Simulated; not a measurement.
# The cost of calculations on C5H8Cl2

C5H8Cl2 (SMILES ClC1(Cl)CCCC1) has 15 atoms, and is taken here as neutral and with spin multiplicity 1. A run at the CCSD(T)/def2-SVP level (146 basis functions) needed 53 s, on 2 threads of an Arm Neoverse V1. Every run below took under a minute.

Neighbour distances: C–Cl 1.80 to 1.82 Å, C–C 1.53 to 1.56 Å, C–H 1.10 Å. Single points, run with an electronic-structure code. Hardware for each run: 2 threads of an Arm Neoverse V1.

| Method | Basis | Energy (hartree) | Correlation energy (hartree) | Wall time | Notes |
| --- | --- | --- | --- | --- | --- |
| MP2 | def2-TZVPP (351 functions) | −1114.32524 | −1.23503 | 19 s | 15 frozen orbitals |
| CCSD(T) | def2-SVP (146 functions) | −1113.64225 | −1.07934 | 53 s | 15 frozen orbitals |

No cost ratio is given, since the runs differ in settings.

Another geometry was used too. Neighbour distances: C–Cl 1.78 to 1.79 Å, C–C 1.52 to 1.54 Å, C–H 1.09 Å. Single point, computed with an electronic-structure code. Settings: def2-SVP (146 functions); no search from other starts. r²SCAN-D4 took 3.9 s on 2 threads of an Arm Neoverse V1. Result: energy −1115.14896 hartree, HOMO–LUMO gap 7.07 eV.

The CCSD(T)/def2-SVP run was launched with `dft run input.yaml --threads 2 --pin off --max-ram 5220MiB --events-out events.jsonl --progress --plain --runs-dir runs`.

Times are wall-clock times, each measured once on a shared host, where other jobs can slow it. The program was a development build of December 2026, and later builds may differ in speed. Unless noted, its times include a search for a lower state from other starts. Results belong to these settings; their convergence is not shown here.
